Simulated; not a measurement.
# How long does CCSD(T) take for AlBH4Cl?

AlBH4Cl (SMILES [AlH3-][BH]Cl) has 7 atoms, and is taken here with a charge of −1 and with spin multiplicity 1. A run at the CCSD(T)/def2-SVPD level (103 basis functions) needed 3.6 s, on 2 threads of an Intel Xeon Platinum 8375C (Ice Lake). Every run below took under ten seconds.

Neighbour distances: B–Cl 1.83 Å, Al–B 2.16 Å, Al–H 1.65 to 1.66 Å, B–H 1.23 Å. Single points, run with an electronic-structure code. Each run used 2 threads of an Intel Xeon Platinum 8375C (Ice Lake).
- MP2 (def2-TZVPPD, 204 functions; 11 frozen orbitals): 2.7 s; energy −728.88731 hartree, correlation energy −0.40300 hartree
- CCSD(T) (def2-SVPD, 103 functions; 11 frozen orbitals): 3.6 s; energy −728.61240 hartree, correlation energy −0.38863 hartree

No ratio is drawn from the two times, since the runs differ in settings.

Another geometry was used too. Neighbour distances: B–Cl 1.74 Å, Al–B 2.17 Å, Al–H 1.63 Å, B–H 1.20 Å. Single point, computed with an electronic-structure code. Settings: def2-SVPD (103 functions); no search from other starts. r²SCAN-D4 took 1.3 s on 2 threads of an Intel Xeon Platinum 8375C (Ice Lake). Result: energy −729.61192 hartree.

The CCSD(T)/def2-SVPD run was launched with `dft run input.yaml --threads 2 --pin off --max-ram 4350MiB --events-out events.jsonl --progress --plain --runs-dir runs`.

Each time is the wall time of a single run on a host shared with other jobs, which makes it rough. The times of the program are those of a development build of December 2026. Unless noted, its times include a search for a lower state from other starts. The results hold for the settings shown, and need not be converged.
